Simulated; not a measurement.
# How long does r²SCAN take for AlSiH2O2Cl?

AlSiH2O2Cl has 7 atoms, and is taken here as neutral and with spin multiplicity 1. A run at the r²SCAN-D4/def2-SVP level (92 basis functions) finished in 6.0 s, on 1 thread of an AMD EPYC (Zen 3). Every run below took under ten seconds.

Neighbour distances include: Si–Cl 2.53 Å, Al–Cl 2.20 Å, Al–Si 2.76 Å, Si–O 1.54 Å. Single points, run with an electronic-structure code. Each run used 1 thread of an AMD EPYC (Zen 3).
- r²SCAN-D4 (def2-SVP, 92 functions; no search from other starts): 6.0 s; energy −1143.35792 hartree
- HF (STO-3G, 39 functions): 1.1 s; energy −1128.18892 hartree

No cost ratio is given, since the runs differ in settings.

The r²SCAN-D4/def2-SVP run was launched with `dft run input.yaml --threads 1 --pin off --max-ram 2610MiB --events-out events.jsonl --progress --plain --runs-dir runs`.

Times are wall-clock times, each measured once on a host shared with other jobs, which makes it rough. The times of the program are those of a development build of December 2026. Unless noted, its times include a search for a lower state from other starts. The results hold for the settings shown, and need not be converged.
